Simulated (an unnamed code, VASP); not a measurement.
# Timings for Sn10Ge2: PBEsol and HSE06

The system is an interface cell of composition Sn10Ge2. A run at the HSE06+SOC level (12 atoms, 4×3×1 k mesh) finished in 36 s in the unnamed code, on one NVIDIA GB200 GPU and 8 threads of an Arm Neoverse V2.

Cell: 12 atoms, edges of 4.013, 5.676 and 15.779 Å, angles of 90°. Single point with forces, populations and analysis of states, run with the unnamed code. Settings: plane waves to 420 eV with PAW; a 4×3×1 k mesh; noncollinear spin. HSE06+SOC took 36 s on one NVIDIA GB200 GPU and 8 threads of an Arm Neoverse V2. Result: no gap, largest force 0.206 eV/Å.

The cell is the same as above. Single point with forces, stress and fields on a grid, run with VASP 6.6.1. Settings: plane waves to 410 eV with PAW (Ge_d, Sn_d); a 6×4×2 k mesh; no spin polarisation; PBEsol. Result: no gap, largest force 0.018 eV/Å.

The HSE06+SOC run was launched with `dft run in.yaml --threads 8 --pin off --max-ram 118750MiB --runs-dir r --events-out ev --progress --plain --backend cuda --devices 0, --max-vram 170GiB`.

Times are wall-clock times, each measured once on a shared host, where other jobs can slow it. Other jobs may have used the GPU too. The times of the unnamed code are those of a development build of December 2026. With spin, its times can include a search for a lower state. The results hold for the settings shown, and need not be converged.
